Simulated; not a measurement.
# BaN2: results and run times by method

The system is a crystal of composition BaN2. A run at the HSE06 level (6 atoms, 4×4×2 k mesh) finished in 28 s, on 4 threads of an Arm Neoverse V2.

Cell: 6 atoms, space group C2/c, edges of 4.194, 4.194 and 7.293 Å, angles of 102.5°, 102.5° and 63.2°, 18.46 Å³ per atom. Single points with forces and stress, run with an electronic-structure code. Settings: no spin polarisation.

| Method | Basis | k mesh | Gap (eV) | Pressure (GPa) | Largest force (eV/Å) | Wall time | Hardware | Notes |
| --- | --- | --- | --- | --- | --- | --- | --- | --- |
| PBE | PAW, 420 eV | 6×6×4 | none | 1.4 | 0.499 | 2.1 s | 4 threads, Arm Neoverse V2 |  |
| r²SCAN | PAW, 500 eV | 8×8×4 | none | −0.1 | 0.047 | 13 s | 2 threads, AMD EPYC 7R13 (Zen 3) | also bands on a path and fields on a grid |
| HSE06 | PAW, 420 eV | 4×4×2 | none | −1.3 | 1.028 | 28 s | 4 threads, Arm Neoverse V2 |  |

No ratio to PBE is drawn for r²SCAN or HSE06, since the runs differ in hardware or settings.

Starting cell: 6 atoms, space group C2/c, edges of 4.205, 4.205 and 7.236 Å, angles of 102.6°, 102.6° and 63°, 18.37 Å³ per atom. Relaxations of the atoms, run with an electronic-structure code. Settings: a 10×10×6 k mesh; no spin polarisation.

| Method | Basis | Gap (eV) | Wall time | Hardware |
| --- | --- | --- | --- | --- |
| PBE | PAW, 420 eV | none | 3.8 min | 1 thread, Intel Xeon Platinum 8175M (Skylake) |
| r²SCAN | PAW, 500 eV | none | 14 min | 1 thread, Arm Neoverse N1 |

No ratio is drawn from the two times, since the runs differ in hardware and settings.

The HSE06 run was launched with `dft run input.yaml --threads 4 --pin off --max-ram 4608MiB --backend cpu --events-out ev --progress --plain --runs-dir out`.

Each time is the wall time of a single run on a shared host, where other jobs can slow it. The program was a development build of December 2026, and later builds may differ in speed. Results belong to these settings; their convergence is not shown here.
